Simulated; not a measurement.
# What PBE and CCSD(T) cost for BHClF3

BHClF3 has 6 atoms, and is taken here as neutral and with spin multiplicity 1. A run at the CCSD(T)/def2-TZVPP level (180 basis functions) needed 13 s, on 4 threads of an Arm Neoverse V2. Every run below took under a minute.

Neighbour distances: B–Cl 2.02 Å, B–F 1.32 to 1.54 Å, Cl–H 1.57 Å. The geometry comes from a search for a transition state. Single points, computed with an electronic-structure code. Each one ran with 4 threads of an Arm Neoverse V2.

| Method | Basis | Energy (hartree) | Correlation energy (hartree) | HOMO–LUMO gap (eV) | Wall time | Notes |
| --- | --- | --- | --- | --- | --- | --- |
| LDA | def2-TZVPP (180 functions) | −781.83663 | – | – | 0.55 s |  |
| PBE-D4 | def2-TZVPP (180 functions) | −784.98120 | – | – | 0.90 s |  |
| B97M-V | def2-TZVPP (180 functions) | −785.26520 | – | – | 3.2 s |  |
| r²SCAN-D4 | def2-TZVPP (180 functions) | −785.32206 | – | – | 2.0 s |  |
| HF | STO-3G (30 functions) | −773.76652 | – | – | 0.10 s |  |
| B3LYP-D4 | def2-TZVPP (180 functions) | −785.50724 | – | – | 1.3 s |  |
| PBE0-D4 | def2-TZVPP (180 functions) | −785.01754 | – | 10.27 | 1.2 s |  |
| ωB97M-V | def2-TZVPP (180 functions) | −785.38241 | – | – | 3.8 s |  |
| B2PLYP | def2-TZVPP (180 functions) | −785.17470 | – | – | 2.2 s | 9 frozen orbitals |
| MP2 | def2-QZVPP (328 functions) | −784.56255 | −1.16876 | – | 6.5 s | 9 frozen orbitals |
| RPA@PBE | def2-TZVPP (180 functions) | −784.91982 | −1.61659 | – | 2.0 s | 9 frozen orbitals |
| CCSD(T) | def2-TZVPP (180 functions) | −784.48608 | −1.11929 | – | 13 s | 9 frozen orbitals |

With matching settings and hardware, B2PLYP/def2-TZVPP took about 0.71 times as long as B97M-V/def2-TZVPP, RPA@PBE/def2-TZVPP about 0.63 times and CCSD(T)/def2-TZVPP about 4.1 times. A ratio under one can come from fewer iterations or a quieter host. No ratio to B97M-V/def2-TZVPP is drawn for MP2/def2-QZVPP, since the runs differ in settings.

The CCSD(T)/def2-TZVPP run was launched with `dft run in.yaml --threads 4 --pin off --events-out ev --progress --plain --max-ram 9574MiB`.

Each time is the wall time of a single run on a shared host, where other jobs can slow it. The times of the program are those of a development build of December 2026. Unless noted, its times include a search for a lower state from other starts. The results hold for the settings shown, and need not be converged.
